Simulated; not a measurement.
# What PBEsol and HSE06 cost for Ga30Bi2Sb32

The system is a supercell of composition Ga30Bi2Sb32. A run at the HSE06 level (64 atoms, 1×1×1 shifted k mesh) took 54 s, on one NVIDIA GB200 GPU and 8 threads of an Arm Neoverse V2. Every run below took under a minute.

Cell: 64 atoms, edges of 12.227 Å, angles of 90°, 28.56 Å³ per atom. Single point with forces, populations and analysis of states, computed with an electronic-structure code. Settings: plane waves to 420 eV with PAW; a 1×1×1 shifted k mesh; no spin polarisation; symmetry off. HSE06 took 54 s on one NVIDIA GB200 GPU and 8 threads of an Arm Neoverse V2. Result: largest force 0.087 eV/Å.

At one k point in this cell, the results of HSE06 may be off.

Starting cell: 64 atoms, edges of 12.227 Å, angles of 90°, 28.56 Å³ per atom. Its atoms' positions may differ from those above. Relaxation of the atoms, computed with an electronic-structure code. Further output: populations. Settings: plane waves to 420 eV with PAW; a 1×1×1 shifted k mesh; no spin polarisation; symmetry off. PBEsol took 9.3 s on one NVIDIA GB200 GPU and 8 threads of an Arm Neoverse V2. Result: gap 0.80 eV.

The HSE06 run was launched with `dft run in.yaml --threads 8 --pin off --max-ram 118750MiB --runs-dir r --events-out ev --progress --plain --backend cuda --devices 0, --max-vram 170GiB`.

Each time is the wall time of a single run on a host shared with other jobs, which makes it rough. Other jobs may have used the GPU too. The times of the program are those of a development build of December 2026. Gaps lie between the cell's highest filled and lowest empty level on the k mesh. The results hold for the settings shown, and need not be converged.
